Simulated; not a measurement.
# How long does PBE0 take for CH3BN?

CH3BN has 6 atoms, and is taken here with a charge of −1 and with spin multiplicity 3, which need not be its ground state. A run at the PBE0-D4/def2-TZVPD level (138 basis functions) needed 7.0 s, on 4 threads of an Arm Neoverse V1.

Neighbour distances: C–N 1.16 Å, B–C 1.58 Å, B–H 1.23 Å. Single points, computed with an electronic-structure code. Settings: def2-TZVPD (138 functions); unrestricted; no search from other starts. Each run used 4 threads of an Arm Neoverse V1.

| Method | Energy (hartree) | Wall time | Notes |
| --- | --- | --- | --- |
| PBE-D4 | −119.24645 | 5.5 s | started from an earlier run |
| r²SCAN-D4 | −119.32216 | 11 s | started from an earlier run |
| PBE0-D4 | −119.24200 | 7.0 s |  |

No ratio to PBE-D4 is drawn for r²SCAN-D4 or PBE0-D4, because of different settings or a start from an earlier run. The highest filled level lies above zero in at least one run, where the extra charge is then held only by the finite basis.

The PBE0-D4 run was launched with `dft run in.yaml --threads 4 --pin off --events-out ev --progress --plain --max-ram 3916MiB`.

Times are wall-clock times, each measured once on a host shared with other jobs, which makes it rough. The program was a development build of December 2026, and later builds may differ in speed. Results belong to these settings; their convergence is not shown here.
